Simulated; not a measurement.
# What PBE and CCSD(T) cost for C2H4BS

C2H4BS has 8 atoms, and is taken here with a charge of +1 and with spin multiplicity 1. A run at the CCSD(T)/def2-TZVPP level (191 basis functions) needed 48 s, on 2 threads of an Arm Neoverse V1.

Neighbour distances: C–C 1.48 Å, B–C 1.37 to 1.41 Å, S–H 1.34 to 1.38 Å, C–H 1.08 Å. No bond of normal length joins C2HB and H3S, which come within 2.60 Å. Single points, run with an electronic-structure code. Settings: def2-TZVPP (191 functions). Hardware for each run: 2 threads of an Arm Neoverse V1.

| Method | Energy (hartree) | Correlation energy (hartree) | HOMO–LUMO gap (eV) | Wall time | Notes |
| --- | --- | --- | --- | --- | --- |
| PBE-D4 | −500.87560 | – | – | 2.3 s |  |
| r²SCAN-D4 | −501.08992 | – | – | 3.9 s |  |
| B3LYP-D4 | −501.21806 | – | – | 2.7 s |  |
| PBE0-D4 | −500.91230 | – | 3.64 | 2.7 s |  |
| ωB97M-V | −501.11347 | – | – | 9.0 s |  |
| CCSD(T) | −500.46977 | −0.64908 | – | 48 s | 8 frozen orbitals |

At the same numerical settings on the same kind of machine, r²SCAN-D4 took about 1.7 times as long as PBE-D4, ωB97M-V about 3.9 times and CCSD(T) about 21 times.

The CCSD(T) run was launched with `dft run in.yaml --threads 2 --pin off --events-out ev --progress --plain --max-ram 4352MiB`.

Each time is the wall time of a single run on a shared host, where other jobs can slow it. The program was a development build of December 2026, and later builds may differ in speed. Unless noted, its times include a search for a lower state from other starts. The results hold for the settings shown, and need not be converged.
